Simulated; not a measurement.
# GePH6: results and run times by method

GePH6 has 8 atoms, and is taken here as neutral and with spin multiplicity 2. A run at the CCSD(T)/def2-TZVPP level (174 basis functions) needed 1.8 min, on 4 threads of an Intel Xeon at 2.5 GHz. Every run below took under five minutes.

Neighbour distances: Ge–H 1.53 Å, P–H 1.42 Å. No bond of normal length joins GeH4 and PH2, which come within 3.08 Å. The geometry need not be a minimum. Single points, computed with an electronic-structure code. Settings: unrestricted. Hardware for each run: 4 threads of an Intel Xeon at 2.5 GHz.

| Method | Basis | Energy (hartree) | Correlation energy (hartree) | Wall time | Notes |
| --- | --- | --- | --- | --- | --- |
| BLYP-D4 | def2-TZVPP (174 functions) | −2421.94962 | – | 2.9 s |  |
| PBE-D4 | def2-TZVPP (174 functions) | −2421.41182 | – | 3.0 s |  |
| B97M-V | def2-TZVPP (174 functions) | −2421.42938 | – | 11 s |  |
| r²SCAN-D4 | def2-TZVPP (174 functions) | −2421.86252 | – | 6.0 s |  |
| HF | STO-3G (33 functions) | −2392.10071 | – | 0.36 s |  |
| B3LYP-D4 | def2-TZVPP (174 functions) | −2421.98599 | – | 4.4 s |  |
| PBE0-D4 | def2-TZVPP (174 functions) | −2421.50426 | – | 5.0 s |  |
| ωB97M-V | def2-TZVPP (174 functions) | −2421.73397 | – | 12 s |  |
| B2PLYP | def2-TZVPP (174 functions) | −2421.39861 | – | 7.0 s | 14 frozen orbitals |
| MP2 | def2-QZVPP (339 functions) | −2420.30660 | −0.69407 | 23 s | 14 frozen orbitals |
| RPA@PBE | def2-TZVPP (174 functions) | −2420.28511 | −0.76999 | 5.0 s | 14 frozen orbitals |
| CCSD(T) | def2-TZVPP (174 functions) | −2420.04013 | −0.48043 | 1.8 min | 14 frozen orbitals |

No ratio to PBE-D4/def2-TZVPP is drawn for the higher levels, because of different settings or searches for a lower state.

The CCSD(T)/def2-TZVPP run was launched with `dft run in.yaml --threads 4 --pin off --events-out ev --progress --plain --max-ram 9574MiB`.

Times are wall-clock times, each measured once on a host shared with other jobs, which makes it rough. The times of the program are those of a development build of December 2026. Unless noted, its times include a search for a lower state from other starts. Results belong to these settings; their convergence is not shown here.
